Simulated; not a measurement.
# The cost of calculations on C5H4N2

C5H4N2 (SMILES N#Cc1ccc[nH]1) has 11 atoms, and is taken here as neutral and with spin multiplicity 1. A run at the CCSD(T)/def2-TZVPP level (273 basis functions) needed 5.3 min, on 4 threads of an Arm Neoverse V1. Every run below took under ten minutes.

Neighbour distances: C–N 1.15 to 1.37 Å, C–C 1.38 to 1.41 Å, N–H 1.00 Å, C–H 1.08 Å. Single points, computed with an electronic-structure code. Each run used 4 threads of an Arm Neoverse V1.

| Method | Basis | Energy (hartree) | Correlation energy (hartree) | HOMO–LUMO gap (eV) | Dipole (D) | Wall time | Notes |
| --- | --- | --- | --- | --- | --- | --- | --- |
| BLYP-D4 | def2-TZVPP (273 functions) | −302.45921 | – | 4.22 | – | 2.6 s |  |
| revPBE-D4 | def2-TZVPP (273 functions) | −302.48844 | – | 4.27 | – | 2.7 s |  |
| B97M-V | def2-TZVPP (273 functions) | −302.52606 | – | 4.59 | – | 12 s |  |
| r²SCAN-D4 | def2-TZVPP (273 functions) | −302.36438 | – | 4.55 | 4.55 | 6.0 s | also forces |
| HSE06-D4 | def2-TZVPP (273 functions) | −302.16847 | – | 5.36 | – | 3.7 s |  |
| PBE0-D4 | def2-TZVPP (273 functions) | −302.18492 | – | 6.12 | – | 3.5 s |  |
| r²SCANh-D4 | def2-TZVPP (273 functions) | −302.34684 | – | 5.25 | – | 6.0 s |  |
| B2PLYP | def2-TZVPP (273 functions) | −302.28765 | – | – | – | 8.0 s | 7 frozen orbitals |
| MP2 | def2-QZVPP (519 functions) | −301.91336 | −1.24302 | – | – | 39 s | 7 frozen orbitals |
| RPA@PBE | def2-TZVPP (273 functions) | −302.39240 | −1.79604 | – | – | 7.0 s | 7 frozen orbitals |
| CCSD(T) | def2-TZVPP (273 functions) | −301.89611 | −1.23818 | – | – | 5.3 min | 7 frozen orbitals |

With matching settings and hardware, B2PLYP/def2-TZVPP took about 3.1 times as long as BLYP-D4/def2-TZVPP, RPA@PBE/def2-TZVPP about 2.7 times and CCSD(T)/def2-TZVPP about 120 times. No ratio to BLYP-D4/def2-TZVPP is drawn for r²SCAN-D4/def2-TZVPP or MP2/def2-QZVPP, since the runs differ in settings.

The CCSD(T)/def2-TZVPP run was launched with `dft run in.yaml --threads 4 --pin off --events-out ev --progress --plain --max-ram 10444MiB`.

Each time is the wall time of a single run on a shared host, where other jobs can slow it. The times of the program are those of a development build of December 2026. Unless noted, its times include a search for a lower state from other starts. The results hold for the settings shown, and need not be converged.
